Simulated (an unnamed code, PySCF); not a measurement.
# How long does PBE0 take for C3H3FO2?

C3H3FO2 (SMILES O=C1COC1F) has 9 atoms, and is taken here as neutral and with spin multiplicity 1. A TDDFT calculation at the PBE0/def2-SVPD level (153 basis functions) finished in 12 s in PySCF, on 1 thread of an Arm Neoverse V1.

Neighbour distances: C–F 1.36 Å, C–O 1.19 to 1.44 Å, C–C 1.51 to 1.54 Å, C–H 1.09 to 1.10 Å. Single points, computed with the unnamed code. Each run used 2 threads of an Arm Neoverse V1.

| Method | Basis | Energy (hartree) | Notes |
| --- | --- | --- | --- |
| r²SCAN-D4 | def2-SVP (99 functions) | −365.89599 | no search from other starts |
| HF | STO-3G (33 functions) | −359.63587 |  |

Neighbour distances: C–F 1.36 Å, C–O 1.19 to 1.44 Å, C–C 1.51 to 1.54 Å, C–H 1.09 to 1.10 Å. TDDFT calculation with polarisability, run with PySCF 2.14.0 (with in-house routines). Settings: def2-SVPD (153 functions); density fitting. PBE0 (6 singlets and 2 triplets) took 12 s on 1 thread of an Arm Neoverse V1. Result: lowest singlet excitation 4.08 eV, HOMO–LUMO gap 6.30 eV.

The r²SCAN-D4/def2-SVP run was launched with `dft run input.yaml --threads 2 --pin off --max-ram 4350MiB --events-out events.jsonl --progress --plain --runs-dir runs`.

Times are wall-clock times, each measured once on a host shared with other jobs, which makes it rough. The unnamed code was a development build of December 2026. The results hold for the settings shown, and need not be converged.
